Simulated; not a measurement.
SiH2BrClF2: results and run times by method

SiH2BrClF2 has 7 atoms, and is taken here as neutral and with spin multiplicity 1. A run at the CCSD(T)/def2-TZVPP level (222 basis functions) finished in 74 s, on 8 threads of an Arm Neoverse V2. Every run below took under five minutes.

Neighbour distances: Si–Br 2.19 Å, Si–F 1.57 Å, Cl–H 1.28 Å, Si–H 1.47 Å. No bond of normal length joins SiHBrF2 and HCl, which come within 2.73 Å. The geometry need not be a minimum. Single points, run with an electronic-structure code. Each one ran with 8 threads of an Arm Neoverse V2.

Method     Basis                       Energy (hartree)  Correlation energy (hartree)  HOMO–LUMO gap (eV)  Wall time  Notes
LDA        def2-TZVPP (222 functions)  −3517.55405       –                             –                   0.55 s
PBE-D4     def2-TZVPP (222 functions)  −3524.12745       –                             –                   0.85 s
B97M-V     def2-TZVPP (222 functions)  −3524.31294       –                             –                   3.6 s
r²SCAN-D4  def2-TZVPP (222 functions)  −3524.89136       –                             –                   1.9 s
HF         STO-3G (48 functions)       −3482.15222       –                             –                   0.10 s
B3LYP-D4   def2-TZVPP (222 functions)  −3525.11560       –                             –                   1.3 s
PBE0-D4    def2-TZVPP (222 functions)  −3524.28254       –                             9.26                1.6 s
ωB97M-V    def2-TZVPP (222 functions)  −3524.80726       –                             –                   3.9 s
PBE-QIDH   def2-TZVPP (222 functions)  −3523.78467       –                             –                   2.5 s      21 frozen orbitals
MP2        def2-QZVPP (403 functions)  −3522.77790       −1.49254                      –                   8.0 s      21 frozen orbitals
RPA@PBE    def2-TZVPP (222 functions)  −3522.82184       −1.68714                      –                   2.0 s      21 frozen orbitals
CCSD(T)    def2-TZVPP (222 functions)  −3522.36561       −1.16203                      –                   74 s       21 frozen orbitals

With matching settings and hardware, PBE-QIDH/def2-TZVPP took about 0.71 times as long as B97M-V/def2-TZVPP, RPA@PBE/def2-TZVPP about 0.58 times and CCSD(T)/def2-TZVPP about 21 times. A ratio under one can come from fewer iterations or a quieter host. No ratio to B97M-V/def2-TZVPP is drawn for MP2/def2-QZVPP, since the runs differ in settings.

The CCSD(T)/def2-TZVPP run was launched with:
    dft run in.yaml --threads 8 --pin off --events-out ev --progress --plain --max-ram 19148MiB

Each time is the wall time of a single run on a shared host, where other jobs can slow it. The times of the program are those of a development build of December 2026. Unless noted, its times include a search for a lower state from other starts. Results belong to these settings; their convergence is not shown here.
